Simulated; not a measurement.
The cost of calculations on As2H

As2H has 3 atoms, and is taken here with a charge of +1 and with spin multiplicity 3, which need not be its ground state. A run at the CCSDTQ/cc-pVDZ level (59 basis functions) finished in 51 s, on one NVIDIA H100 GPU and 2 threads of an AMD EPYC 7R13 (Zen 3). Every run below took under a minute.

Neighbour distances: As–As 2.22 Å, As–H 1.53 Å. Single points, computed with an electronic-structure code. Each run used 1 thread of an Arm Neoverse V1.

Method                Basis                   Energy (hartree)  Correlation energy (hartree)  Wall time  Notes
PBE                   cc-pVDZ (59 functions)  −4471.25543       –                             11 s       unrestricted
r²SCAN                cc-pVDZ (59 functions)  −4471.90021       –                             31 s       unrestricted
HF                    cc-pVDZ (59 functions)  −4468.60579       –                             6.0 s      unrestricted
B3LYP                 cc-pVDZ (59 functions)  −4472.00946       –                             4.6 s      unrestricted
HSE06                 cc-pVDZ (59 functions)  −4471.38580       –                             9.0 s      unrestricted
ωB97M-V               cc-pVDZ (59 functions)  −4471.67675       –                             21 s       unrestricted
B2PLYP                cc-pVDZ (59 functions)  −4471.08627       –                             6.5 s      28 frozen orbitals; unrestricted
MP2                   cc-pVDZ (59 functions)  −4468.75786       −0.15207                      2.6 s      28 frozen orbitals; unrestricted; no search from other starts
RPA@PBE               cc-pVDZ (59 functions)  −4468.87938       −0.30656                      19 s       28 frozen orbitals; unrestricted
FIC-NEVPT4(SD)(10,7)  STO-3G (37 functions)   −4418.98845       –                             3.7 s      restricted open-shell
CCSD(T)               cc-pVDZ (59 functions)  −4468.79833       −0.19255                      24 s       28 frozen orbitals; unrestricted
CCSDT(Q)              cc-pVDZ (59 functions)  −4468.80006       −0.19427                      52 s       28 frozen orbitals; unrestricted

No ratio to PBE/cc-pVDZ is drawn for the higher levels, because of different settings or searches for a lower state. CCSDT(Q)/cc-pVDZ lies 1.73 millihartree below CCSD(T)/cc-pVDZ.

Another geometry was used too. Neighbour distances: As–As 2.49 Å, As–H 1.53 Å. Single points, computed with an electronic-structure code. Settings: cc-pVDZ (59 functions).

Method  Energy (hartree)  Correlation energy (hartree)  Wall time  Hardware                                            Notes
PBE     −4471.26334       –                             7.0 s      1 thread, AMD EPYC 7R13 (Zen 3)                     unrestricted
CCSDTQ  −4468.80904       −0.20522                      51 s       1 × NVIDIA H100 + 2 threads, AMD EPYC 7R13 (Zen 3)  28 frozen orbitals; restricted open-shell

No cost ratio is given, since the runs differ in hardware and settings. The T1 diagnostic reaches 0.045, so coupled cluster is less dependable here than usual.

The CCSDTQ/cc-pVDZ run was launched with:
    dft run in.yaml --threads 2 --pin off --events-out ev --progress --plain --max-ram 16896MiB --backend cuda --devices 0, --max-vram 18GiB

Times are wall-clock times, each measured once on a host shared with other jobs, which makes it rough. Other jobs may have used the GPU too. The times of the program are those of a development build of December 2026. Unless noted, its times include a search for a lower state from other starts. Results belong to these settings; their convergence is not shown here.
